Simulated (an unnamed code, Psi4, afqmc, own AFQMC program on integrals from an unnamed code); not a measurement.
# What PBE cost for GaHOF

GaHOF has 4 atoms, and is taken here as neutral and with spin multiplicity 2.

Neighbour distances: Ga–F 1.76 Å, Ga–O 1.80 Å, O–H 0.96 Å. Single points, run with the unnamed code. Settings: unrestricted.

| Method | Basis | Energy (hartree) | Correlation energy (hartree) | Wall time | Hardware | Notes |
| --- | --- | --- | --- | --- | --- | --- |
| PBE | cc-pVDZ (60 functions) | −2100.06500 | – | 1.8 s | 1 thread, Arm Neoverse V2 |  |
| B97M-V | cc-pVDZ (60 functions) | −2100.09738 | – | 9.0 s | 1 thread, Arm Neoverse V2 |  |
| r²SCAN | cc-pVDZ (60 functions) | −2100.44244 | – | 4.9 s | 1 thread, Arm Neoverse V2 |  |
| HF | cc-pVDZ (60 functions) | −2098.15142 | – | 0.87 s | 1 thread, Arm Neoverse V2 |  |
| B3LYP | cc-pVDZ (60 functions) | −2100.57706 | – | 2.4 s | 1 thread, Arm Neoverse V2 |  |
| PBE0 | cc-pVDZ (60 functions) | −2100.10077 | – | 2.6 s | 1 thread, Arm Neoverse V2 |  |
| ωB97M-V | cc-pVDZ (60 functions) | −2100.37964 | – | 12 s | 1 thread, Arm Neoverse V2 |  |
| B2PLYP | cc-pVDZ (60 functions) | −2099.98243 | – | 3.0 s | 1 thread, Arm Neoverse V2 | 16 frozen orbitals |
| MP2 | cc-pVDZ (60 functions) | −2098.58040 | −0.42898 | 1.9 s | 1 thread, Arm Neoverse V2 | 16 frozen orbitals |
| RPA@PBE | cc-pVDZ (60 functions) | −2098.75109 | −0.65251 | 3.4 s | 1 thread, Arm Neoverse V2 | 16 frozen orbitals |
| CCSD(T) | cc-pVDZ (60 functions) | −2098.59632 | −0.44489 | 5.5 s | 1 thread, Arm Neoverse V2 | 16 frozen orbitals |
| CCSD(T) | cc-pVTZ (117 functions) | −2098.86869 | −0.57892 | 14 s | 1 × NVIDIA H100 + 2 threads, AMD EPYC 7R13 (Zen 3) | 16 frozen orbitals |
| CCSDT(Q) | cc-pVDZ (60 functions) | −2098.59842 | −0.44698 | 98 s | 1 thread, Arm Neoverse V2 | 16 frozen orbitals |

No ratio to PBE/cc-pVDZ is drawn for the higher levels, because of different hardware or settings or searches for a lower state. CCSDT(Q)/cc-pVDZ lies 2.10 millihartree below CCSD(T)/cc-pVDZ. A busy host probably lengthened the run of CCSD(T)/cc-pVTZ.

Neighbour distances: Ga–F 1.76 Å, Ga–O 1.80 Å, O–H 0.96 Å. Single point, run with afqmc (an in-house AFQMC program). Settings: def2-TZVP (116 functions); unrestricted; 17 correlated electrons; integrals made beforehand. AFQMC/CISD (phaseless, with the CISD trial state; statistical error 0.30 millihartree) result: energy −2098.83620 hartree.

Neighbour distances at the start: Ga–F 1.78 Å, Ga–O 1.82 Å, O–H 0.98 Å. Geometry optimisations, computed with the unnamed code. Settings: def2-TZVP (116 functions); unrestricted.

| Method | Energy (hartree) | Correlation energy (hartree) | Dipole (D) | Wall time | Hardware |
| --- | --- | --- | --- | --- | --- |
| PBE0-D4 | −2100.21330 | – | 3.39 | 35 s | 1 thread, Arm Neoverse V2 |
| MP2 | −2098.95520 | −0.69343 | – | 74 s | 1 thread, Arm Neoverse V1 |

No ratio is drawn from the two times, since the runs differ in hardware and settings.

Neighbour distances: Ga–F 1.76 Å, Ga–O 1.80 Å, O–H 0.96 Å. Single points, run with Psi4 1.11. Settings: unrestricted.

| Method | Basis | Energy (hartree) | Dipole (D) | Notes |
| --- | --- | --- | --- | --- |
| PBE | pcseg-1 (60 functions) | −2099.85643 | 3.22 |  |
| VSXC | aug-pcseg-2 (174 functions) | −2101.56564 | 3.16 | density fitting |
| B3LYP | def2-TZVP (116 functions) | −2100.69270 | 3.41 | also forces |

No ratio to PBE/pcseg-1 is drawn for VSXC/aug-pcseg-2 or B3LYP/def2-TZVP, since the runs differ in hardware and settings.

The AFQMC/CISD/def2-TZVP run was launched with `afqmc ham --method phaseless --trial cisd --walkers 1500 --populations 20 --least-time 60 --time-step 0.005 --steps-per-block 50 --equilibration-blocks 28 --max-blocks 4000 --target-error 0.00024 --factor-cut 1e-05 --start spin_pure --seed 8631 --release-times 0.24,0.51,0.99,1.5 --release-step 0.03 --release-every 4 --taylor-order 6`.

Each time is the wall time of a single run on a host shared with other jobs, which makes it rough. Other jobs may have used the GPU too. The unnamed code was a development build of December 2026, and later builds may differ in speed. Unless noted, its times include a search for a lower state from other starts. The results hold for the settings shown, and need not be converged.
